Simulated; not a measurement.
# The cost of calculations on SeF6

SeF6 has 7 atoms, and is taken here as neutral and with spin multiplicity 1. A run at the r²SCAN-D4/def2-SVP level (116 basis functions) needed 3.6 s, on 2 threads of an Intel Xeon at 2.5 GHz (Skylake/Cascade Lake). Every run below took under ten seconds.

Neighbour distances: Se–F 1.77 to 1.78 Å, F–F 1.40 Å. No bond of normal length joins SeF4 and F2, which come within 2.86 Å. Single points, run with an electronic-structure code. Hardware for each run: 2 threads of an Intel Xeon at 2.5 GHz (Skylake/Cascade Lake).

| Method | Basis | Energy (hartree) | Wall time | Notes |
| --- | --- | --- | --- | --- |
| r²SCAN-D4 | def2-SVP (116 functions) | −2999.34824 | 3.6 s | no search from other starts |
| HF | STO-3G (48 functions) | −2961.41423 | 0.89 s |  |

No cost ratio is given, since the runs differ in settings.

The r²SCAN-D4/def2-SVP run was launched with `dft run input.yaml --threads 2 --pin off --max-ram 4350MiB --events-out events.jsonl --progress --plain --runs-dir runs`.

Each time is the wall time of a single run on a host shared with other jobs, which makes it rough. The program was a development build of December 2026, and later builds may differ in speed. Unless noted, its times include a search for a lower state from other starts. Results belong to these settings; their convergence is not shown here.
